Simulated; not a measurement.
# What r²SCAN and CCSD(T) cost for C5H8ClNSi

C5H8ClNSi (SMILES Cc1cccn1[SiH2]Cl) has 16 atoms, and is taken here as neutral and with spin multiplicity 1. A run at the CCSD(T)/def2-SVP level (160 basis functions) took 53 s, on 4 threads of an Arm Neoverse V1. Every run below took under a minute.

Neighbour distances include: Si–Cl 2.07 Å, Si–N 1.75 Å, C–N 1.40 Å, C–C 1.37 to 1.49 Å. Single points, computed with an electronic-structure code. Each one ran with 4 threads of an Arm Neoverse V1.
- PBE0 (def2-SVPD, 235 functions; also forces): 9.9 s; energy −998.89482 hartree, HOMO–LUMO gap 5.89 eV, dipole 1.24 D
- MP2 (def2-TZVPP, 382 functions; 16 frozen orbitals): 19 s; energy −998.38674 hartree, correlation energy −1.32571 hartree
- CCSD(T) (def2-SVP, 160 functions; 16 frozen orbitals): 53 s; energy −997.69509 hartree, correlation energy −1.16837 hartree

No ratio to PBE0/def2-SVPD is drawn for MP2/def2-TZVPP or CCSD(T)/def2-SVP, since the runs differ in settings.

Another geometry was used too. Neighbour distances include: Si–Cl 2.01 Å, Si–N 1.74 Å, C–N 1.38 Å, C–C 1.36 to 1.49 Å. Single point, computed with an electronic-structure code. Settings: def2-SVP (160 functions); no search from other starts. r²SCAN-D4 took 2.6 s on 4 threads of an Arm Neoverse V1. Result: energy −999.23834 hartree.

The CCSD(T)/def2-SVP run was launched with `dft run input.yaml --threads 4 --pin off --max-ram 7830MiB --events-out events.jsonl --progress --plain --runs-dir runs`.

Each time is the wall time of a single run on a shared host, where other jobs can slow it. The times of the program are those of a development build of December 2026. Unless noted, its times include a search for a lower state from other starts. Results belong to these settings; their convergence is not shown here.
